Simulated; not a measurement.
C30H18O: results and run times by method

C30H18O (SMILES Oc1cc2c3ccccc3c3c4ccccc4c4ccccc4c3c2c2ccccc12) has 49 atoms, and is taken here as neutral and with spin multiplicity 1. A run at the RPA@PBE/def2-SVP level (524 basis functions) finished in 16 s, on one NVIDIA H100 GPU and 2 threads of an AMD EPYC 7R13 (Zen 3), building on an earlier run. Every run below took under a minute.

Neighbour distances: C–O 1.36 Å, C–C 1.38 to 1.46 Å, O–H 0.98 Å, C–H 1.10 Å. Single points, computed with an electronic-structure code. Settings: no search from other starts. Each run used one NVIDIA H100 GPU and 2 threads of an AMD EPYC 7R13 (Zen 3).

Method     Basis                       Energy (hartree)  Correlation energy (hartree)  HOMO–LUMO gap (eV)  Dipole (D)  Wall time  Notes
BLYP-D4    def2-TZVP (1069 functions)  −1229.42441       –                             2.39                –           13 s       density fitting; started from an earlier run
PBE-D4     def2-TZVP (1069 functions)  −1228.27884       –                             2.39                –           14 s       density fitting; started from an earlier run
r²SCAN-D4  def2-TZVP (1069 functions)  −1229.08201       –                             2.58                1.20        19 s       density fitting; started from an earlier run; also forces
HF         STO-3G (173 functions)      −1206.46182       –                             9.26                –           7.5 s
PBE0-D4    def2-TZVP (1069 functions)  −1228.35803       –                             3.83                –           21 s       density fitting; started from an earlier run
MP2        def2-SVP (524 functions)    −1224.59998       −4.08081                      –                   –           23 s       31 frozen orbitals; started from an earlier run
RPA@PBE    def2-SVP (524 functions)    −1226.50477       −6.20025                      –                   –           16 s       31 frozen orbitals; started from an earlier run

No ratio to PBE-D4/def2-TZVP is drawn for the higher levels, because of different settings or a start from an earlier run.

The RPA@PBE/def2-SVP run was launched with:
    dft run in.yaml --threads 2 --pin off --events-out ev --progress --plain --max-ram 32768MiB --backend cuda --devices 0, --max-vram 18GiB

Each time is the wall time of a single run on a shared host, where other jobs can slow it. Other jobs may have used the GPU too. The times of the program are those of a development build of December 2026. Results belong to these settings; their convergence is not shown here.
